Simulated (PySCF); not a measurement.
# C4H6O: results and run times by method

C4H6O (SMILES C[C](C)C#[O+]) has 11 atoms, and is taken here with a charge of +1 and with spin multiplicity 2. A run at the M06/ma-def2-TZVP level (211 basis functions) needed 80 s in PySCF, on 1 thread of an Intel Xeon Platinum 8259CL (Cascade Lake).

Neighbour distances: C–O 1.13 Å, C–C 1.38 to 1.48 Å, C–H 1.10 to 1.11 Å. Single points, run with PySCF 2.14.0 (with in-house routines). Settings: unrestricted; density fitting. Hardware for each run: 1 thread of an Intel Xeon Platinum 8259CL (Cascade Lake).

| Method | Basis | Energy (hartree) | Wall time | Notes |
| --- | --- | --- | --- | --- |
| LDA | 6-31+G* (102 functions) | −229.01247 | 5.6 s | continuum solvent, N,N-dimethylformamide |
| M06 | ma-def2-TZVP (211 functions) | −230.85826 | 80 s |  |
| ωB97X-D3(BJ) | ma-def2-TZVP (211 functions) | −231.10257 | 37 s |  |

No ratio to LDA/6-31+G* is drawn for M06/ma-def2-TZVP or ωB97X-D3(BJ)/ma-def2-TZVP, since the runs differ in settings.

Each time is the wall time of a single run on a host shared with other jobs, which makes it rough. The results hold for the settings shown, and need not be converged.
